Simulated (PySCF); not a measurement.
# What PBE and PBE0 cost for C6H10FN3

C6H10FN3 (SMILES CCCn1nc(C)c(F)n1) has 20 atoms, and is taken here as neutral and with spin multiplicity 1. An NMR calculation at the PBE0/pcSseg-1 level (220 basis functions) took 32 s in PySCF, on 1 thread of an Arm Neoverse V2. Every run below took under a minute.

Neighbour distances include: C–F 1.31 Å, N–N 1.31 to 1.32 Å, C–N 1.32 to 1.45 Å, C–C 1.41 to 1.52 Å. NMR calculations, computed with PySCF 2.14.0 (with in-house routines). Settings: pcSseg-1 (220 functions); density fitting. Each run used 1 thread of an Arm Neoverse V2.

| Method | Mean C shielding (ppm) | Mean H shielding (ppm) | HOMO–LUMO gap (eV) | Wall time | Notes |
| --- | --- | --- | --- | --- | --- |
| PBE | 113.4 | 29.19 | 4.89 | 46 s |  |
| PBE0 | 117.6 | 29.17 | 6.93 | 32 s | continuum solvent, dichloromethane |

No cost ratio is given, since the runs differ in settings.

Times are wall-clock times, each measured once on a shared host, where other jobs can slow it. Results belong to these settings; their convergence is not shown here.
